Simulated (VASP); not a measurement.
# TmAs at 2 levels of theory: results, times and hardware

The system is a crystal of composition TmAs. A run at the r²SCAN level (2 atoms, 10×10×10 k mesh) needed 13 min in VASP, with 1 MPI rank on an Intel Xeon.

Cell: 2 atoms, space group Pm-3m, edges of 3.577 Å, angles of 90°, 22.88 Å³ per atom. Single points, computed with VASP 6.6.1. Settings: a 10×10×10 k mesh.

| Method | Basis | Gap (eV) | Pressure (GPa) | Net moment (μB) | Wall time | Hardware | Notes |
| --- | --- | --- | --- | --- | --- | --- | --- |
| PBE | PAW (As, Tm), 600 eV | none | −2.1 | – | 91 s | 1 MPI rank, AMD EPYC (Zen 5) | no spin polarisation; also fields on a grid |
| r²SCAN | PAW (As, Tm), 800 eV | none | −1.1 | 1.38 | 13 min | 1 MPI rank, Intel Xeon | spin-polarised; also populations |

No ratio is drawn from the two times, since the runs differ in hardware and settings. The time of r²SCAN includes a first step with PBE, which took 5.0 min.

Each step of the r²SCAN run was launched with `mpirun -np 1 vasp_std > vasp.out`.

Times are wall-clock times, each measured once on a shared host, where other jobs can slow it. Some runs may not have reached the lowest state. The results hold for the settings shown, and need not be converged.
